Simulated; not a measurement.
# Timings for HfSi3: PBE, CCSD(T) and more

HfSi3 has 4 atoms, and is taken here with a charge of −1 and with spin multiplicity 4, which need not be its ground state. A run at the CCSD(T)/def2-TZVPD level (172 basis functions) needed 96 s, on 4 threads of an Arm Neoverse V1, building on an earlier run.

Neighbour distances: Hf–Si 2.57 Å, Si–Si 2.47 Å. Single points, computed with an electronic-structure code. Settings: def2-TZVPD (172 functions); unrestricted; no search from other starts; core potential; started from an earlier run. Hardware for each run: 4 threads of an Arm Neoverse V1.

| Method | Energy (hartree) | Correlation energy (hartree) | Wall time | Notes |
| --- | --- | --- | --- | --- |
| BLYP-D4 | −916.44705 | – | 3.8 s |  |
| PBE-D4 | −916.06543 | – | 3.4 s |  |
| B97M-V | −916.24600 | – | 13 s |  |
| r²SCAN-D4 | −916.40369 | – | 9.5 s |  |
| B3LYP-D4 | −916.52102 | – | 5.5 s |  |
| HSE06-D4 | −916.07084 | – | 5.5 s |  |
| PBE0-D4 | −916.09000 | – | 5.5 s |  |
| RPA@PBE | −915.10594 | −0.99316 | 5.5 s | 15 frozen orbitals |
| CCSD(T) | −914.85335 | −0.67628 | 96 s | 15 frozen orbitals |

No ratio to PBE-D4 is drawn for the higher levels, because of different settings or a start from an earlier run. The highest filled level lies above zero in at least one run, where the extra charge is then held only by the finite basis. ⟨S²⟩ of the unrestricted determinant reaches 4.01, against 3.75 for a pure spin state. The T1 diagnostic reaches 0.054, so coupled cluster is less dependable here than usual.

The CCSD(T) run was launched with `dft run in.yaml --threads 4 --pin off --events-out ev --progress --plain --max-ram 3916MiB`.

Each time is the wall time of a single run on a shared host, where other jobs can slow it. The times of the program are those of a development build of December 2026. Results belong to these settings; their convergence is not shown here.
